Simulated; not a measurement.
# Timings for GaSbSe2: PBE and r²SCAN

The system is a crystal of composition GaSbSe2. A run at the r²SCAN level (4 atoms, 12×12×4 k mesh) finished in 48 s, on 1 thread of an Intel Xeon Platinum 8375C (Ice Lake). Every run below took under five minutes.

Cell: 4 atoms, space group P3m1, edges of 3.860, 3.860 and 9.036 Å, angles of 90°, 90° and 120°, 29.15 Å³ per atom. Single points with forces and stress, run with an electronic-structure code. Settings: a 12×12×4 k mesh; no spin polarisation. Each run used 1 thread of an Intel Xeon Platinum 8375C (Ice Lake).
- PBE (plane waves to 420 eV with PAW; also bands on a path, DOS, Bader charges, populations and fields on a grid): 2.1 min; gap 0.25 eV, pressure 0.0 GPa, largest force 0.002 eV/Å
- r²SCAN (plane waves to 500 eV with PAW): 48 s; gap 0.25 eV, pressure −1.5 GPa, largest force 0.222 eV/Å

No ratio is drawn from the two times, since the runs differ in settings.

The r²SCAN run was launched with `dft run input.yaml --threads 1 --pin off --max-ram 2560MiB --backend cpu --events-out ev --progress --plain --runs-dir out`.

Each time is the wall time of a single run on a shared host, where other jobs can slow it. The times of the program are those of a development build of December 2026. Gaps are read on the k mesh, which can miss the band edges. Results belong to these settings; their convergence is not shown here.
